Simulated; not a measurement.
# What HF and r²SCAN cost for CH5AlMgSn

CH5AlMgSn has 9 atoms, and is taken here as neutral and with spin multiplicity 1. A run at the r²SCAN-D4/def2-SVP level (101 basis functions) needed 2.8 s, on 2 threads of an Arm Neoverse V1. Every run below took under ten seconds.

Neighbour distances include: Al–Sn 2.56 Å, Mg–Al 2.62 Å, Al–C 2.04 Å, Sn–H 1.84 Å. Single points, computed with an electronic-structure code. Each run used 2 threads of an Arm Neoverse V1.

| Method | Basis | Energy (hartree) | Wall time | Notes |
| --- | --- | --- | --- | --- |
| r²SCAN-D4 | def2-SVP (101 functions) | −697.68408 | 2.8 s | no search from other starts; core potential |
| HF | STO-3G (55 functions) | −6439.58573 | 0.46 s |  |

No cost ratio is given, since the runs differ in settings.

The r²SCAN-D4/def2-SVP run was launched with `dft run input.yaml --threads 2 --pin off --max-ram 4350MiB --events-out events.jsonl --progress --plain --runs-dir runs`.

Each time is the wall time of a single run on a shared host, where other jobs can slow it. The program was a development build of December 2026, and later builds may differ in speed. Unless noted, its times include a search for a lower state from other starts. The results hold for the settings shown, and need not be converged.
